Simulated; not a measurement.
# CsMgCl3 at 2 levels of theory: results, times and hardware

The system is a crystal of composition CsMgCl3. A relaxation of cell and atoms at the r²SCAN+rVV10 level (10 atoms, 6×6×2 k mesh) needed 6.7 min, on 4 threads of an Intel Xeon at 2.5 GHz (Skylake/Cascade Lake).

Starting cell: 10 atoms, space group Cmcm, edges of 7.328, 7.328 and 9.802 Å, angles of 90°, 90° and 149.9°, 26.42 Å³ per atom. Relaxation of cell and atoms, run with an electronic-structure code. Further output: fields on a grid. Settings: plane waves to 500 eV with PAW; a 6×6×2 k mesh; no spin polarisation. r²SCAN+rVV10 took 6.7 min on 4 threads of an Intel Xeon at 2.5 GHz (Skylake/Cascade Lake). Result: relaxed volume 26.52 Å³/atom, gap 5.26 eV.

Starting cell: 10 atoms, space group Cmcm, edges of 7.168, 7.168 and 9.885 Å, angles of 90°, 90° and 145.9°, 28.47 Å³ per atom. Relaxation of cell and atoms, computed with an electronic-structure code. Further output: fields on a grid. Settings: plane waves to 420 eV with PAW; a 6×6×2 k mesh; no spin polarisation. PBEsol took 2.7 min on 4 threads of an Intel Xeon at 2.5 GHz (Skylake/Cascade Lake). Result: relaxed volume 26.42 Å³/atom, gap 4.45 eV.

The r²SCAN+rVV10 run was launched with `dft run input.yaml --threads 4 --pin off --max-ram 4608MiB --backend cpu --events-out ev --progress --plain --runs-dir out`.

Each time is the wall time of a single run on a shared host, where other jobs can slow it. The times of the program are those of a development build of December 2026. Gaps are read on the k mesh, which can miss the band edges. The results hold for the settings shown, and need not be converged.
